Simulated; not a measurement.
# What r²SCAN and PBE0 cost for CH6B2Zn

CH6B2Zn has 10 atoms, and is taken here as neutral and with spin multiplicity 3, which need not be its ground state. A run at the PBE0/def2-TZVPD level (216 basis functions) took 18 s, on 2 threads of an Arm Neoverse V1. Every run below took under a minute.

Neighbour distances include: Zn–C 2.10 Å, Zn–B 2.33 Å, B–C 1.51 Å, Zn–H 1.54 Å. Single point, computed with an electronic-structure code. Settings: def2-TZVPD (216 functions); unrestricted. PBE0 took 18 s on 2 threads of an Arm Neoverse V1. Result: energy −1870.27264 hartree.

Another geometry was used too. Neighbour distances include: Zn–C 2.03 Å, Zn–B 2.48 Å, B–C 1.53 Å, Zn–H 1.51 Å. Single point, computed with an electronic-structure code. Settings: def2-SVP (103 functions); unrestricted; no search from other starts. r²SCAN-D4 took 5.4 s on 2 threads of an Arm Neoverse V1. Result: energy −1870.21602 hartree.

The PBE0/def2-TZVPD run was launched with `dft run input.yaml --threads 2 --pin off --max-ram 4350MiB --events-out events.jsonl --progress --plain --runs-dir runs`.

Each time is the wall time of a single run on a host shared with other jobs, which makes it rough. The times of the program are those of a development build of December 2026. Unless noted, its times include a search for a lower state from other starts. Results belong to these settings; their convergence is not shown here.
